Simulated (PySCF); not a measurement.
# What KT2 and PBE0 cost for C7H14GeO

C7H14GeO (SMILES C=CCC(C)=C(C)[O][GeH3]) has 23 atoms, and is taken here as neutral and with spin multiplicity 1. An NMR calculation at the PBE0/pcSseg-1 level (247 basis functions) finished in 76 s in PySCF, on 1 thread of an Arm Neoverse V1. Every run below took under five minutes.

Neighbour distances include: Ge–O 1.80 Å, C–O 1.37 Å, C–C 1.33 to 1.51 Å, Ge–H 1.53 to 1.54 Å. NMR calculations, run with PySCF 2.14.0 (with in-house routines). Settings: pcSseg-1 (247 functions); density fitting. Hardware for each run: 1 thread of an Arm Neoverse V1.
- KT2: 80 s; mean C shielding 100.1 ppm, mean H shielding 27.78 ppm, HOMO–LUMO gap 4.08 eV
- PBE0 (also field gradients and fields on a grid): 76 s; mean C shielding 96.5 ppm, mean H shielding 27.89 ppm, HOMO–LUMO gap 6.19 eV

No cost ratio is given, since the runs differ in settings.

Times are wall-clock times, each measured once on a shared host, where other jobs can slow it. The results hold for the settings shown, and need not be converged.
